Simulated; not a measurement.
The cost of calculations on C16H48O6Si7

C16H48O6Si7 (SMILES C[Si](C)(C)O[Si](C)(C)O[Si](C)(C)O[Si](C)(C)O[Si](C)(C)O[Si](C)(C)O[Si](C)(C)C) has 77 atoms, and is taken here as neutral and with spin multiplicity 1. A run at the PBE0-D4/def2-SVP level (674 basis functions) finished in 7.5 s, on one NVIDIA H100 GPU and 2 threads of an AMD EPYC 7R13 (Zen 3), building on an earlier run.

Neighbour distances: Si–O 1.67 to 1.69 Å, Si–C 1.87 to 1.89 Å, C–H 1.11 Å. Single points, computed with an electronic-structure code. Settings: no search from other starts. Each run used one NVIDIA H100 GPU and 2 threads of an AMD EPYC 7R13 (Zen 3).

Method      Basis                     Energy (hartree)  HOMO–LUMO gap (eV)  Dipole (D)  Wall time  Notes
PBE-D4      def2-SVP (674 functions)  −3113.38564       6.19                –           7.5 s      density fitting; started from an earlier run
B97M-V      def2-SVP (674 functions)  −3115.11444       6.63                –           14 s       density fitting; started from an earlier run
r²SCAN-D4   def2-SVP (674 functions)  −3115.00997       7.02                1.54        16 s       density fitting; started from an earlier run; also forces
HF          6-31G (385 functions)     −3105.51449       15.00               –           9.0 s
B3LYP-D4    6-31G (385 functions)     −3116.80245       7.96                –           9.0 s
PBE0-D4     def2-SVP (674 functions)  −3113.74304       8.40                –           7.5 s      density fitting; started from an earlier run
r²SCAN0-D4  def2-SVP (674 functions)  −3114.88964       8.92                –           13 s       density fitting; started from an earlier run

No ratio to PBE-D4/def2-SVP is drawn for the higher levels, because of different settings or a start from an earlier run.

The PBE0-D4/def2-SVP run was launched with:
    dft run in.yaml --threads 2 --pin off --events-out ev --progress --plain --max-ram 32768MiB --backend cuda --devices 0, --max-vram 18GiB

Each time is the wall time of a single run on a shared host, where other jobs can slow it. Other jobs may have used the GPU too. The times of the program are those of a development build of December 2026. The results hold for the settings shown, and need not be converged.
